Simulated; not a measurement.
# Timings for Pb33Te31: PBEsol and HSE06

The system is a supercell of composition Pb33Te31 with a charge of +2 per cell. A run at the HSE06 level (64 atoms, 1×1×1 shifted k mesh) needed 66 s, on one NVIDIA GB200 GPU and 8 threads of an Arm Neoverse V2. Every run below took under five minutes.

Cell: 64 atoms, edges of 12.880 Å, angles of 90°, 33.39 Å³ per atom. Single point with forces, populations and analysis of states, run with an electronic-structure code. Settings: plane waves to 420 eV with PAW; a 1×1×1 shifted k mesh; no spin polarisation; symmetry off. HSE06 took 66 s on one NVIDIA GB200 GPU and 8 threads of an Arm Neoverse V2. Result: largest force 0.101 eV/Å.

At one k point in this cell, the results of HSE06 may be off.

Starting cell: 64 atoms, edges of 12.880 Å, angles of 90°, 33.39 Å³ per atom. Its atoms' positions may differ from those above. Relaxation of the atoms, computed with an electronic-structure code. Further output: populations. Settings: plane waves to 420 eV with PAW; a 1×1×1 shifted k mesh; no spin polarisation; symmetry off. PBEsol took 16 s on one NVIDIA GB200 GPU and 8 threads of an Arm Neoverse V2. Result: gap 0.70 eV.

The HSE06 run was launched with `dft run in.yaml --threads 8 --pin off --max-ram 118750MiB --runs-dir r --events-out ev --progress --plain --backend cuda --devices 0, --max-vram 170GiB`.

Times are wall-clock times, each measured once on a shared host, where other jobs can slow it. Other jobs may have used the GPU too. The program was a development build of December 2026, and later builds may differ in speed. Gaps lie between the cell's highest filled and lowest empty level on the k mesh. The results hold for the settings shown, and need not be converged.
